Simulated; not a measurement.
How long does CCSD(T) take for C2H12OSi3?

C2H12OSi3 (SMILES CO[SiH2][SiH2][SiH2]C) has 18 atoms, and is taken here as neutral and with spin multiplicity 1. A run at the CCSD(T)/def2-SVP level (156 basis functions) finished in 54 s, on 2 threads of an Arm Neoverse V2.

Neighbour distances include: Si–Si 2.35 to 2.36 Å, Si–O 1.68 Å, Si–C 1.89 Å, C–O 1.41 Å. Single points, computed with an electronic-structure code. Each run used 2 threads of an Arm Neoverse V2.

Method   Basis                       Energy (hartree)  Correlation energy (hartree)  Wall time  Notes
MP2      def2-TZVPP (387 functions)  −1025.48314       −0.96815                      20 s       18 frozen orbitals
CCSD(T)  def2-SVP (156 functions)    −1024.91437       −0.89088                      54 s       18 frozen orbitals

No ratio is drawn from the two times, since the runs differ in settings.

Another geometry was used too. Neighbour distances include: Si–Si 2.30 to 2.32 Å, Si–O 1.63 Å, Si–C 1.90 Å, C–O 1.39 Å. Single point, run with an electronic-structure code. Settings: def2-SVP (156 functions); no search from other starts. r²SCAN-D4 took 4.8 s on 2 threads of an Arm Neoverse V2. Result: energy −1026.59113 hartree, HOMO–LUMO gap 5.74 eV.

The CCSD(T)/def2-SVP run was launched with:
    dft run input.yaml --threads 2 --pin off --max-ram 5220MiB --events-out events.jsonl --progress --plain --runs-dir runs

Each time is the wall time of a single run on a host shared with other jobs, which makes it rough. The times of the program are those of a development build of December 2026. Unless noted, its times include a search for a lower state from other starts. Results belong to these settings; their convergence is not shown here.
